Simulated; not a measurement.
# AlOClF at 10 levels of theory: results, times and hardware

AlOClF has 4 atoms, and is taken here with a charge of +1 and with spin multiplicity 1. A run at the RPA@PBE/def2-TZVPP level (146 basis functions) finished in 5.7 s, on 1 thread of an Arm Neoverse V2.

Neighbour distances: Al–Cl 2.25 Å, O–Cl 1.81 Å, Al–F 1.61 Å, Al–O 1.72 Å. Single points, run with an electronic-structure code. Settings: def2-TZVPP (146 functions). Hardware for each run: 1 thread of an Arm Neoverse V2.

| Method | Energy (hartree) | Correlation energy (hartree) | Wall time | Notes |
| --- | --- | --- | --- | --- |
| PBE | −877.03501 | – | 2.1 s |  |
| SVWN5 | −873.84405 | – | 1.3 s |  |
| r²SCAN | −877.38966 | – | 5.1 s |  |
| HF | −875.54915 | – | 3.3 s |  |
| B3LYP | −877.55171 | – | 3.6 s |  |
| PBE0-D4 | −877.07932 | – | 3.3 s |  |
| ωB97M-V | −877.44583 | – | 11 s |  |
| B2PLYP | −877.18335 | – | 6.6 s | 12 frozen orbitals |
| MP2 | −876.28335 | −0.73420 | 4.2 s | 12 frozen orbitals |
| RPA@PBE | −876.62413 | −1.13289 | 5.7 s | 12 frozen orbitals |

At the same numerical settings on the same kind of machine, r²SCAN took about 2.4 times as long as PBE, ωB97M-V about 5.2 times and RPA@PBE about 2.7 times. No ratio to PBE is drawn for B2PLYP or MP2, because of different settings or searches for a lower state.

The RPA@PBE run was launched with `dft run run.yaml --threads 1 --pin off --max-ram 3480MiB --events-out events.jsonl --progress --plain --runs-dir runs`.

Each time is the wall time of a single run on a host shared with other jobs, which makes it rough. The times of the program are those of a development build of December 2026. Unless noted, its times include a search for a lower state from other starts. Results belong to these settings; their convergence is not shown here.
